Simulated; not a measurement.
# CS2Si at 2 levels of theory: results, times and hardware

CS2Si (SMILES [Si]=C1SS1) has 4 atoms, and is taken here as neutral and with spin multiplicity 1. A run at the r²SCAN-D4/def2-SVP level (68 basis functions) took 1.7 s, on 1 thread of an Arm Neoverse V2. Every run below took under ten seconds.

Neighbour distances: S–S 2.07 Å, C–S 1.77 Å, Si–C 1.77 Å. Single points, computed with an electronic-structure code. Each run used 1 thread of an Arm Neoverse V2.

| Method | Basis | Energy (hartree) | Wall time | Notes |
| --- | --- | --- | --- | --- |
| r²SCAN-D4 | def2-SVP (68 functions) | −1123.39072 | 1.7 s | no search from other starts |
| HF | STO-3G (32 functions) | −1109.20454 | 0.14 s |  |

No cost ratio is given, since the runs differ in settings.

The r²SCAN-D4/def2-SVP run was launched with `dft run input.yaml --threads 1 --pin off --max-ram 2610MiB --events-out events.jsonl --progress --plain --runs-dir runs`.

Each time is the wall time of a single run on a host shared with other jobs, which makes it rough. The times of the program are those of a development build of December 2026. Unless noted, its times include a search for a lower state from other starts. Results belong to these settings; their convergence is not shown here.
